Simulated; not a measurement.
# What r²SCAN and HSE06 cost for CrSi16C15

The system is a supercell of composition CrSi16C15. A run at the HSE06 level (32 atoms, 1×1×1 shifted k mesh) needed 7.8 s, on one NVIDIA H100 GPU and 4 threads of an AMD EPYC 7R13 (Zen 3). Every run below took under a minute.

Cell: 32 atoms, edges of 6.156, 6.156 and 10.076 Å, angles of 90°, 90° and 120°, 10.33 Å³ per atom. Single points with forces, populations and analysis of states, run with an electronic-structure code. Settings: a 1×1×1 shifted k mesh; spin-polarised; symmetry off.

| Method | Basis | Gap (eV) | Largest force (eV/Å) | Net moment (μB) | Wall time | Hardware |
| --- | --- | --- | --- | --- | --- | --- |
| r²SCAN | PAW, 500 eV | 1.63 | 0.513 | 2.00 | 21 s | 4 threads, AMD EPYC 7R13 (Zen 3) |
| HSE06 | PAW, 420 eV | – | 0.425 | – | 7.8 s | 1 × NVIDIA H100 + 4 threads, AMD EPYC 7R13 (Zen 3) |

No ratio is drawn from the two times, since the runs differ in hardware and settings. At one k point in this cell, the results of HSE06 may be off.

The HSE06 run was launched with `dft run in.yaml --threads 4 --pin off --max-ram 42750MiB --runs-dir r --events-out ev --progress --plain --backend cuda --devices 0, --max-vram 37GiB`.

Each time is the wall time of a single run on a shared host, where other jobs can slow it. Other jobs may have used the GPU too. The program was a development build of December 2026, and later builds may differ in speed. With spin, its times can include a search for a lower state. Gaps lie between the cell's highest filled and lowest empty level on the k mesh. The 1×1×1 mesh is coarse, and a denser one would cost more. Results belong to these settings; their convergence is not shown here.
